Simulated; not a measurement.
# Timings for SnSi3: PBEsol and HSE06

The system is a periodic cell of composition SnSi3. A run at the HSE06+SOC level (128 atoms, 1×1×1 k mesh) took 22 min, on one NVIDIA GB300 GPU and 8 threads of an Arm Neoverse V2.

Cell: 128 atoms, space group P1, edges of 16.133 Å, angles of 60°, 23.19 Å³ per atom. Single point with forces, populations and analysis of states, computed with an electronic-structure code. Settings: plane waves to 420 eV with PAW; a 1×1×1 k mesh; noncollinear spin. HSE06+SOC took 22 min on one NVIDIA GB300 GPU and 8 threads of an Arm Neoverse V2. Result: gap 0.96 eV, largest force 0.190 eV/Å.

Starting cell: 128 atoms, space group P1, edges of 16.149 Å, angles of 60°, 23.26 Å³ per atom. Relaxation of the atoms and part of the cell, computed with an electronic-structure code. Further output: populations. Settings: plane waves to 420 eV with PAW; a 1×1×1 shifted k mesh; no spin polarisation. PBEsol took 16 s on one NVIDIA GB300 GPU and 8 threads of an Arm Neoverse V2. Result: relaxed volume 23.19 Å³/atom, gap 0.89 eV.

The HSE06+SOC run was launched with `dft run in.yaml --threads 8 --pin off --max-ram 118750MiB --runs-dir r --events-out ev --progress --plain --backend cuda --devices 0,`.

Times are wall-clock times, each measured once on a shared host, where other jobs can slow it. Other jobs may have used the GPU too. The times of the program are those of a development build of December 2026. With spin, its times can include a search for a lower state. Gaps are read on the k mesh, which can miss the band edges. Results belong to these settings; their convergence is not shown here.
